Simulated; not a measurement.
# How long does r²SCAN take for K2LiAlH6?

The system is a crystal of composition K2LiAlH6. A run at the r²SCAN level (20 atoms, 6×6×6 k mesh) finished in 73 s, on 1 thread of an AMD EPYC 7R13 (Zen 3). Every run below took under five minutes.

Cell: 20 atoms, space group R-3m, edges of 9.567 Å, angles of 33.7°, 12.02 Å³ per atom. Single points with forces, stress, populations and field gradients, run with an electronic-structure code. Settings: a 6×6×6 k mesh; no spin polarisation. Each one ran with 1 thread of an AMD EPYC 7R13 (Zen 3).
- PBE (plane waves to 420 eV with PAW): 31 s; gap 2.70 eV, pressure 1.3 GPa, largest force 0.102 eV/Å
- r²SCAN (plane waves to 500 eV with PAW; also fields on a grid): 73 s; gap 3.28 eV, pressure 0.4 GPa, largest force 0.048 eV/Å

No ratio is drawn from the two times, since the runs differ in settings.

The r²SCAN run was launched with `dft run input.yaml --threads 1 --pin off --max-ram 2560MiB --backend cpu --events-out ev --progress --plain --runs-dir out`.

Each time is the wall time of a single run on a host shared with other jobs, which makes it rough. The times of the program are those of a development build of December 2026. Gaps are read on the k mesh, which can miss the band edges. Results belong to these settings; their convergence is not shown here.
